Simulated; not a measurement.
# CHFOS at 2 levels of theory: results, times and hardware

CHFOS (SMILES FC1OS1) has 5 atoms, and is taken here as neutral and with spin multiplicity 1. A run at the r²SCAN-D4/def2-SVP level (65 basis functions) took 1.7 s, on 1 thread of an Arm Neoverse V1. Every run below took under ten seconds.

Neighbour distances include: S–O 1.70 Å, C–S 1.76 Å, C–F 1.34 Å, C–O 1.35 Å. Single points, run with an electronic-structure code. Each run used 1 thread of an Arm Neoverse V1.
- r²SCAN-D4 (def2-SVP, 65 functions; no search from other starts): 1.7 s; energy −611.47246 hartree
- HF (STO-3G, 25 functions): 0.12 s; energy −602.97153 hartree

No ratio is drawn from the two times, since the runs differ in settings.

The r²SCAN-D4/def2-SVP run was launched with `dft run input.yaml --threads 1 --pin off --max-ram 2610MiB --events-out events.jsonl --progress --plain --runs-dir runs`.

Each time is the wall time of a single run on a shared host, where other jobs can slow it. The times of the program are those of a development build of December 2026. Unless noted, its times include a search for a lower state from other starts. Results belong to these settings; their convergence is not shown here.
